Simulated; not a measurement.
What r²SCAN0 and PBE0 cost for CH3Cl3SeZr

CH3Cl3SeZr has 9 atoms, and is taken here as neutral and with spin multiplicity 3, which need not be its ground state. A run at the PBE0/def2-mTZVP level (163 basis functions) finished in 22 s, on 4 threads of an Arm Neoverse V2.

Neighbour distances include: Zr–Se 2.51 Å, Zr–Cl 2.32 to 2.33 Å, Zr–C 3.06 Å, C–Se 1.97 Å. Single points, computed with an electronic-structure code. Settings: unrestricted. Hardware for each run: 4 threads of an Arm Neoverse V2.

Method   Basis                         Energy (hartree)  Dipole (D)  Wall time  Notes
PBE0     def2-mTZVP (163 functions)    −3868.51411       –           22 s       core potential
r²SCAN0  ANO-RCC-VTZP (285 functions)  −7453.07913       6.54        8.2 min    also forces

No ratio is drawn from the two times, since the runs differ in settings.

The PBE0/def2-mTZVP run was launched with:
    dft run in.yaml --threads 4 --pin off --events-out ev --progress --plain --max-ram 11315MiB

Times are wall-clock times, each measured once on a shared host, where other jobs can slow it. The program was a development build of December 2026, and later builds may differ in speed. Unless noted, its times include a search for a lower state from other starts. Results belong to these settings; their convergence is not shown here.
